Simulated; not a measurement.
# What HF and B3LYP cost for C2H10AlNS

C2H10AlNS has 15 atoms, and is taken here as neutral and with spin multiplicity 1. A geometry optimisation at the B3LYP-D4/def2-SVP level (128 basis functions) finished in 48 s, on 4 threads of an Arm Neoverse N1.

Neighbour distances at the start include: Al–S 2.25 Å, C–N 1.45 Å, S–H 1.35 Å, Al–H 1.58 Å. No bond of normal length joins AlH3S and C2H7N, which come within 2.66 Å. Geometry optimisation, computed with an electronic-structure code. Settings: def2-SVP (128 functions). B3LYP-D4 took 48 s on 4 threads of an Arm Neoverse N1. Result: energy −777.41924 hartree, dipole 5.75 D.

Neighbour distances at the start include: Al–S 2.25 Å, C–N 1.45 Å, S–H 1.34 Å, Al–H 1.58 Å. No bond of normal length joins AlH3S and C2H7N, which come within 2.67 Å. Geometry optimisation, computed with an electronic-structure code. Settings: 6-31G* (103 functions); unrestricted. HF took 38 s on 2 threads of an AMD EPYC 9R45 (Zen 5). Result: energy −775.47679 hartree, dipole 6.71 D.

The B3LYP-D4/def2-SVP run was launched with `dft run input.yaml --threads 4 --pin off --max-ram 5120MiB --backend cpu --events-out ev --progress --plain --runs-dir out`.

Times are wall-clock times, each measured once on a host shared with other jobs, which makes it rough. The program was a development build of December 2026, and later builds may differ in speed. Unless noted, its times include a search for a lower state from other starts. Results belong to these settings; their convergence is not shown here.
